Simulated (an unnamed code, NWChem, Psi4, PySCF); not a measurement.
# Timings for C2H4F2: PBE, MP2 and more

C2H4F2 has 8 atoms, and is taken here with a charge of +1 and with spin multiplicity 2. A run at the MP2/def2-QZVPP level (344 basis functions) took 11 s in the unnamed code, on 4 threads of an Arm Neoverse V2.

Neighbour distances: C–F 1.28 Å, C–C 1.82 Å, C–H 1.09 to 1.11 Å. Single points, run with the unnamed code. Settings: unrestricted. Each run used 4 threads of an Arm Neoverse V2.

| Method | Basis | Energy (hartree) | Correlation energy (hartree) | Wall time | Notes |
| --- | --- | --- | --- | --- | --- |
| LDA | def2-TZVPP | −275.99911 | – | 0.74 s |  |
| PBE-D4 | def2-TZVPP | −277.72275 | – | 1.4 s |  |
| r²SCAN-D4 | def2-TZVPP | −277.88539 | – | 3.3 s |  |
| B3LYP-D4 | def2-TZVPP | −278.01682 | – | 1.9 s |  |
| PBE0-D4 | def2-SVP (76 functions) | −277.39100 | – | 0.89 s |  |
| ωB97M-V | def2-TZVPP | −277.91368 | – | 5.9 s |  |
| B2PLYP | def2-TZVPP | −277.82574 | – | 3.1 s | 4 frozen orbitals |
| MP2 | def2-QZVPP (344 functions) | −277.55527 | −0.87021 | 11 s | 4 frozen orbitals |
| CCSD(T) | def2-TZVPP | −277.52991 | −0.85758 | 2.1 min | 4 frozen orbitals |

No ratio to PBE-D4/def2-TZVPP is drawn for the higher levels, because of different settings or searches for a lower state.

Another geometry was used too. Neighbour distances: C–F 1.36 Å, C–C 1.50 Å, C–H 1.09 to 1.10 Å. Single points, run with Psi4 1.11. Settings: 6-311+G** (112 functions); unrestricted.

| Method | Energy (hartree) | Correlation energy (hartree) | Notes |
| --- | --- | --- | --- |
| SVWN5 | −275.95563 | – | also forces |
| r²SCAN | −277.82263 | – | also forces |
| HF | −276.55936 | – | also forces |
| B3LYP | −277.94627 | – | also forces |
| DSD-PBEP86 | −277.46142 | – | 4 frozen orbitals; density fitting for correlation |
| MP2 | −277.27175 | −0.71240 | 4 frozen orbitals |
| MP3 | −277.27576 | −0.71640 | 4 frozen orbitals |

The geometry is the same as just above. Single points, computed with PySCF 2.14.0. Settings: 6-311+G** (112 functions); unrestricted. Each one ran with 1 thread of an Arm Neoverse V1.

| Method | Energy (hartree) | Notes |
| --- | --- | --- |
| PBE | −277.66605 |  |
| r²SCAN | −277.82264 |  |
| B3LYP | −277.94627 |  |
| B2PLYP | −277.71824 | 4 frozen orbitals |

The geometry is the same as just above. Single points, computed with NWChem 7.3.0. Settings: 6-311+G** (112 functions); unrestricted.

| Method | Energy (hartree) | Correlation energy (hartree) | Notes |
| --- | --- | --- | --- |
| PBE | −277.66605 | – |  |
| r²SCAN | −277.82267 | – |  |
| HF | −276.55936 | – |  |
| CAM-B3LYP | −277.84650 | – |  |
| B2PLYP | −277.71824 | – | 4 frozen orbitals |
| MP2 | −277.27175 | −0.71240 | 4 frozen orbitals |

The MP2/def2-QZVPP run was launched with `dft run input.yaml --threads 4 --pin off --max-ram 10240MiB --backend cpu --events-out ev --progress --plain --runs-dir out`.

Each time is the wall time of a single run on a host shared with other jobs, which makes it rough. The unnamed code was a development build of December 2026, and later builds may differ in speed. Unless noted, its times include a search for a lower state from other starts. Results belong to these settings; their convergence is not shown here.
